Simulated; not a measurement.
# The cost of calculations on C2H7Al2

C2H7Al2 (SMILES [CH3][Al]([CH3])[AlH+]) has 11 atoms, and is taken here with a charge of +1 and with spin multiplicity 1. A run at the r²SCAN-D4/def2-SVP level (99 basis functions) finished in 1.6 s, on 2 threads of an Arm Neoverse V2. Every run below took under ten seconds.

Neighbour distances: Al–Al 2.58 Å, Al–C 1.97 to 2.02 Å, Al–H 1.58 Å, C–H 1.09 to 1.11 Å. Single points, run with an electronic-structure code. Each run used 2 threads of an Arm Neoverse V2.

| Method | Basis | Energy (hartree) | Wall time | Notes |
| --- | --- | --- | --- | --- |
| r²SCAN-D4 | def2-SVP (99 functions) | −564.66521 | 1.6 s | no search from other starts |
| HF | STO-3G (35 functions) | −556.76426 | 0.10 s |  |

No cost ratio is given, since the runs differ in settings.

The r²SCAN-D4/def2-SVP run was launched with `dft run input.yaml --threads 2 --pin off --max-ram 4350MiB --events-out events.jsonl --progress --plain --runs-dir runs`.

Times are wall-clock times, each measured once on a shared host, where other jobs can slow it. The program was a development build of December 2026, and later builds may differ in speed. Unless noted, its times include a search for a lower state from other starts. The results hold for the settings shown, and need not be converged.
